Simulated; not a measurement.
# C3H6Cl at 2 levels of theory: results, times and hardware

C3H6Cl has 10 atoms, and is taken here as neutral and with spin multiplicity 2. A run at the r²SCAN-D4/def2-SVP level (90 basis functions) finished in 2.6 s, on 2 threads of an Arm Neoverse V2.

Neighbour distances: C–Cl 1.81 Å, C–C 1.20 to 1.44 Å, C–H 1.05 to 1.09 Å. No bond of normal length joins C3H3Cl, H, H and H, which come within 0.78 Å. Single points, computed with an electronic-structure code. Settings: unrestricted. Each one ran with 2 threads of an Arm Neoverse V2.
- r²SCAN-D4 (def2-SVP, 90 functions; no search from other starts): 2.6 s; energy −577.57299 hartree
- HF (STO-3G, 30 functions): 0.36 s; energy −570.01116 hartree

No cost ratio is given, since the runs differ in settings.

The r²SCAN-D4/def2-SVP run was launched with `dft run input.yaml --threads 2 --pin off --max-ram 4350MiB --events-out events.jsonl --progress --plain --runs-dir runs`.

Each time is the wall time of a single run on a host shared with other jobs, which makes it rough. The program was a development build of December 2026, and later builds may differ in speed. Unless noted, its times include a search for a lower state from other starts. Results belong to these settings; their convergence is not shown here.
